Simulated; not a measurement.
# What PBE and HSE06 cost for Si64C63F

The system is a supercell of composition Si64C63F with a charge of −2 per cell. A run at the HSE06 level (128 atoms, 1×1×1 shifted k mesh) took 74 s, on one NVIDIA H100 GPU and 4 threads of an AMD EPYC 7R13 (Zen 3), building on an earlier run. Every run below took under five minutes.

Cell: 128 atoms, edges of 12.388 Å, angles of 60°, 10.50 Å³ per atom. Single points with forces, run with an electronic-structure code. Settings: spin-polarised; total moment held. Each one ran with one NVIDIA H100 GPU and 4 threads of an AMD EPYC 7R13 (Zen 3).
- PBE (plane waves to 420 eV with PAW (an earlier set); 2×2×2 shifted mesh; started from an earlier run; also populations, field gradients and analysis of states): 27 s; no gap, largest force 0.386 eV/Å, net moment 1.00 μB
- r²SCAN (plane waves to 500 eV with PAW (an earlier set); 2×2×2 shifted mesh): 12 s; no gap, largest force 0.798 eV/Å, net moment 1.00 μB
- HSE06 (plane waves to 420 eV with PAW (an earlier set); 1×1×1 shifted mesh; started from an earlier run; also populations, field gradients and analysis of states): 74 s; gap 0.24 eV, largest force 0.373 eV/Å, net moment 1.00 μB

No ratio to PBE is drawn for r²SCAN or HSE06, since the runs differ in settings. At one k point in this cell, the results of HSE06 may be off.

Each time is the wall time of a single run on a host shared with other jobs, which makes it rough. Other jobs may have used the GPU too. The times of the program are those of a development build of December 2026. With spin, its times can include a search for a lower state. Gaps lie between the cell's highest filled and lowest empty level on the k mesh. Results belong to these settings; their convergence is not shown here.
